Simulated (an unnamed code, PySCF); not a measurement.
# What CCSD(T) cost for C5H12S

C5H12S (SMILES CC(C)C(C)S) has 18 atoms, and is taken here as neutral and with spin multiplicity 1. A run at the CCSD(T)/def2-TZVPP level (365 basis functions) finished in 19 s in the unnamed code, on one NVIDIA H100 GPU and 2 threads of an AMD EPYC 7R13 (Zen 3).

Neighbour distances: C–S 1.83 Å, C–C 1.52 to 1.53 Å, S–H 1.34 Å, C–H 1.09 to 1.10 Å. Single points, computed with the unnamed code.

| Method | Basis | Energy (hartree) | Correlation energy (hartree) | HOMO–LUMO gap (eV) | Dipole (D) | Wall time | Hardware | Notes |
| --- | --- | --- | --- | --- | --- | --- | --- | --- |
| LDA | def2-TZVPP (365 functions) | −592.78061 | – | 4.94 | – | 10 s | 1 × NVIDIA H100 + 2 threads, AMD EPYC 7R13 (Zen 3) |  |
| BLYP-D4 | def2-TZVPP (365 functions) | −595.93879 | – | 4.99 | – | 11 s | 1 × NVIDIA H100 + 2 threads, AMD EPYC 7R13 (Zen 3) |  |
| B97M-V | def2-TZVPP (365 functions) | −595.94785 | – | 5.60 | – | 13 s | 1 × NVIDIA H100 + 2 threads, AMD EPYC 7R13 (Zen 3) |  |
| r²SCAN-D4 | def2-TZVPP (365 functions) | −595.88987 | – | 5.65 | 1.68 | 8.5 s | 1 × NVIDIA H100 + 2 threads, AMD EPYC 7R13 (Zen 3) | also forces |
| HF | cc-pVDZ (148 functions) | −593.87157 | – | – | – | 9.0 s | 2 threads, AMD EPYC 7R13 (Zen 3) |  |
| HSE06-D4 | def2-TZVPP (365 functions) | −595.64584 | – | 6.45 | – | 9.0 s | 1 × NVIDIA H100 + 2 threads, AMD EPYC 7R13 (Zen 3) |  |
| PBE0-D4 | def2-TZVPP (365 functions) | −595.66724 | – | 7.23 | – | 11 s | 1 × NVIDIA H100 + 2 threads, AMD EPYC 7R13 (Zen 3) |  |
| r²SCAN0-D4 | def2-TZVPP (365 functions) | −595.87363 | – | 7.63 | – | 9.6 s | 1 × NVIDIA H100 + 2 threads, AMD EPYC 7R13 (Zen 3) |  |
| PBE-QIDH | def2-TZVPP (365 functions) | −595.54770 | – | – | – | 12 s | 1 × NVIDIA H100 + 2 threads, AMD EPYC 7R13 (Zen 3) | 10 frozen orbitals |
| MP2 | def2-QZVPP (715 functions) | −595.10412 | −1.14049 | – | – | 15 s | 1 × NVIDIA H100 + 2 threads, AMD EPYC 7R13 (Zen 3) | 10 frozen orbitals |
| RPA@PBE | def2-TZVPP (365 functions) | −595.69087 | −1.80837 | – | – | 12 s | 1 × NVIDIA H100 + 2 threads, AMD EPYC 7R13 (Zen 3) | 10 frozen orbitals |
| CCSD(T) | def2-TZVPP (365 functions) | −595.13102 | −1.18802 | – | – | 19 s | 1 × NVIDIA H100 + 2 threads, AMD EPYC 7R13 (Zen 3) | 10 frozen orbitals |

No ratio to LDA/def2-TZVPP is drawn for the higher levels, because of different settings or a GPU on a shared host.

Another geometry was used too. Neighbour distances: C–S 1.85 Å, C–C 1.52 to 1.53 Å, S–H 1.33 Å, C–H 1.09 to 1.10 Å. Single points, computed with PySCF 2.14.0. Settings: 6-31G* (112 functions).

| Method | Energy (hartree) | Correlation energy (hartree) | HOMO–LUMO gap (eV) | Dipole (D) | Hardware | Notes |
| --- | --- | --- | --- | --- | --- | --- |
| PBE | −595.45765 | – | 5.24 | 1.80 | 1 thread, AMD EPYC 9R45 (Zen 5) |  |
| TPSS | −595.98314 | – | 5.55 | 1.82 | 1 thread, AMD EPYC 9R45 (Zen 5) |  |
| B3LYP | −595.94445 | – | 7.04 | 1.77 | 1 thread, Intel Xeon at 2.7 GHz |  |
| B2PLYP | −595.51065 | – | – | – | 1 thread, Intel Xeon at 2.7 GHz | 10 frozen orbitals |
| CCSD(T) | −594.71395 | −0.88183 | – | – | 1 thread, AMD EPYC 9R45 (Zen 5) | 10 frozen orbitals |

The CCSD(T)/def2-TZVPP run was launched with `dft run in.yaml --threads 2 --pin off --events-out ev --progress --plain --max-ram 32768MiB --backend cuda --devices 0, --max-vram 18GiB`.

Each time is the wall time of a single run on a shared host, where other jobs can slow it. Other jobs may have used the GPU too. The unnamed code was a development build of December 2026, and later builds may differ in speed. Unless noted, its times include a search for a lower state from other starts. Results belong to these settings; their convergence is not shown here.
